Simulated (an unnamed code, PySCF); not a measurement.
# What PBE and CCSD(T) cost for C2H3BF

C2H3BF (SMILES C#C[BH2-]F) has 7 atoms, and is taken here with a charge of −1 and with spin multiplicity 1.

Neighbour distances include: B–F 1.45 Å, C–C 1.20 Å, B–C 1.58 Å, C–H 1.06 Å. The geometry need not be a minimum. Single points, computed with PySCF 2.14.0.

| Method | Basis | Energy (hartree) | Correlation energy (hartree) | HOMO–LUMO gap (eV) | Wall time | Hardware | Notes |
| --- | --- | --- | --- | --- | --- | --- | --- |
| PBE | aug-cc-pVDZ (119 functions) | −202.51087 | – | 3.26 | 51 s | 1 thread, Intel Xeon at 2.7 GHz | also forces |
| HF | def2-SVP (71 functions) | −201.44760 | – | 14.29 | 4.8 s | 1 thread, Intel Xeon at 2.7 GHz | also forces |
| B3LYP | 6-31G* (66 functions) | −202.71841 | – | 7.73 | 18 s | 1 thread, Intel Xeon at 2.7 GHz | Cartesian functions; also forces |
| PBE0 | def2-SVP (71 functions) | −202.33981 | – | 7.95 | 21 s | 1 thread, Intel Xeon at 2.7 GHz | also forces |
| B2PLYP | cc-pVTZ (162 functions) | −202.66149 | – | – | 45 s | 1 thread, Intel Xeon at 2.7 GHz | 4 frozen orbitals |
| CCSD(T) | 6-311G* (85 functions) | −202.26621 | −0.61420 | – | 59 s | 1 thread, Intel Xeon at 2.5 GHz (Skylake/Cascade Lake) | 4 frozen orbitals; Cartesian functions |

With matching settings and hardware, PBE0/def2-SVP took about 4.4 times as long as HF/def2-SVP. No ratio to HF/def2-SVP is drawn for B3LYP/6-31G*, B2PLYP/cc-pVTZ or CCSD(T)/6-311G*, since the runs differ in hardware or settings. A busy host probably lengthened the run of CCSD(T)/6-311G*.

Another geometry was used too. Neighbour distances include: B–F 1.46 Å, C–C 1.23 Å, B–C 1.60 Å, C–H 1.07 Å. Single points, run with the unnamed code. Each run used 2 threads of an AMD EPYC (Zen 3).

| Method | Basis | Energy (hartree) | Correlation energy (hartree) | HOMO–LUMO gap (eV) | Notes |
| --- | --- | --- | --- | --- | --- |
| PBE0 | def2-TZVPD (178 functions) | −202.58548 | – | 5.76 | also forces |
| MP2 | def2-TZVPPD (202 functions) | −202.38430 | −0.69221 | – | 4 frozen orbitals |
| CCSD(T) | def2-SVPD (107 functions) | −202.08269 | −0.62220 | – | 4 frozen orbitals |

No ratio to PBE0/def2-TZVPD is drawn for MP2/def2-TZVPPD or CCSD(T)/def2-SVPD, since the runs differ in settings.

The CCSD(T)/def2-SVPD run was launched with `dft run input.yaml --threads 2 --pin off --max-ram 4350MiB --events-out events.jsonl --progress --plain --runs-dir runs`.

Each time is the wall time of a single run on a host shared with other jobs, which makes it rough. Results belong to these settings; their convergence is not shown here.
